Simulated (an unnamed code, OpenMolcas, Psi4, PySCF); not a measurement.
# Si2H6O: results and run times by method

Si2H6O (SMILES [SiH3]O[SiH3]) has 9 atoms, and is taken here as neutral and with spin multiplicity 3, which need not be its ground state. A run at the CCSD(T)/cc-pVDZ level (80 basis functions) needed 46 s in the unnamed code, on 1 thread of an Intel Xeon Platinum 8259CL (Cascade Lake).

Neighbour distances: Si–O 1.63 Å, Si–H 1.48 to 1.49 Å. Single points, computed with the unnamed code. Settings: cc-pVDZ (80 functions); unrestricted. Each one ran with 1 thread of an Intel Xeon Platinum 8259CL (Cascade Lake).

| Method | Energy (hartree) | Correlation energy (hartree) | Wall time | Notes |
| --- | --- | --- | --- | --- |
| BLYP | −657.58150 | – | 31 s |  |
| PBE | −657.22343 | – | 33 s |  |
| r²SCAN | −657.51770 | – | 46 s |  |
| HF | −655.99613 | – | 11 s |  |
| B3LYP | −657.65033 | – | 29 s |  |
| PBE0 | −657.27109 | – | 28 s |  |
| ωB97M-V | −657.50019 | – | 4.7 min |  |
| PBE-QIDH | −657.03200 | – | 32 s | 11 frozen orbitals |
| MP2 | −656.36587 | −0.36974 | 11 s | 11 frozen orbitals |
| RPA@PBE | −656.68398 | −0.75859 | 67 s | 11 frozen orbitals |
| CCSD(T) | −656.44897 | −0.45284 | 46 s | 11 frozen orbitals |

No ratio to PBE is drawn for the higher levels, because of different settings or searches for a lower state. MP2 gives 82 % of the correlation energy of CCSD(T). The T1 diagnostic reaches 0.056, so coupled cluster is less dependable here than usual.

The geometry is the same as above. Single points, computed with Psi4 1.11. Settings: cc-pVDZ (80 functions); unrestricted.

| Method | Energy (hartree) | Correlation energy (hartree) | Dipole (D) | Hardware | Notes |
| --- | --- | --- | --- | --- | --- |
| PBE | −657.22343 | – | 0.95 | 1 thread, Intel Xeon at 2.5 GHz (Skylake/Cascade Lake) | also forces |
| HF | −655.99613 | – | 0.22 | 1 thread, Intel Xeon at 2.5 GHz (Skylake/Cascade Lake) | also forces |
| B3LYP | −657.65033 | – | 0.87 | 1 thread, Intel Xeon at 2.6 GHz (Ice Lake) |  |
| B2PLYP | −657.26084 | – | – | 1 thread, Intel Xeon at 2.5 GHz (Skylake/Cascade Lake) | 11 frozen orbitals; density fitting for correlation |
| MP2 | −656.36587 | −0.36974 | – | 1 thread, Intel Xeon at 2.5 GHz (Skylake/Cascade Lake) | 11 frozen orbitals |
| MP3 | −656.41109 | −0.41496 | – | 1 thread, Intel Xeon at 2.5 GHz (Skylake/Cascade Lake) | 11 frozen orbitals |
| CCSD(T) | −656.44897 | −0.45284 | – | 1 thread, Intel Xeon at 2.5 GHz (Skylake/Cascade Lake) | 11 frozen orbitals |

MP2 gives 82 % of the correlation energy of CCSD(T). The T1 diagnostic reaches 0.080, so coupled cluster is less dependable here than usual.

The geometry is the same as above. Single points, computed with PySCF 2.14.0. Settings: cc-pVDZ (80 functions); unrestricted. Hardware for each run: 1 thread of an Arm Neoverse V1.

| Method | Energy (hartree) | Correlation energy (hartree) | Dipole (D) | Notes |
| --- | --- | --- | --- | --- |
| PBE | −657.22343 | – | 0.95 |  |
| r²SCAN | −657.51770 | – | 0.89 |  |
| B3LYP | −657.65033 | – | 0.87 |  |
| B2PLYP | −657.26084 | – | – | 11 frozen orbitals |
| CCSD(T) | −656.44897 | −0.45284 | – | 11 frozen orbitals |

The T1 diagnostic reaches 0.056, so coupled cluster is less dependable here than usual.

The geometry is the same as above. Single points, computed with OpenMolcas 26.06. Settings: cc-pVDZ (80 functions). Each run used 1 thread of an Intel Xeon Platinum 8488C (Sapphire Rapids).

| Method | Energy (hartree) | Dipole (D) | Notes |
| --- | --- | --- | --- |
| PBE | −657.22343 | 0.95 | unrestricted |
| r²SCAN | −657.51774 | 0.89 | unrestricted |
| HF | −655.99613 | 0.22 | unrestricted |
| B3LYP | −657.65033 | 0.87 | unrestricted |
| CCSD(T) | −656.44914 | – | 11 frozen orbitals; restricted open-shell |

The CCSD(T) (unnamed code) run was launched with `dft run run.yaml --threads 1 --pin off --max-ram 3480MiB --events-out events.jsonl --progress --plain --runs-dir runs`.

Times are wall-clock times, each measured once on a host shared with other jobs, which makes it rough. The unnamed code was a development build of December 2026, and later builds may differ in speed. Unless noted, its times include a search for a lower state from other starts. The results hold for the settings shown, and need not be converged.
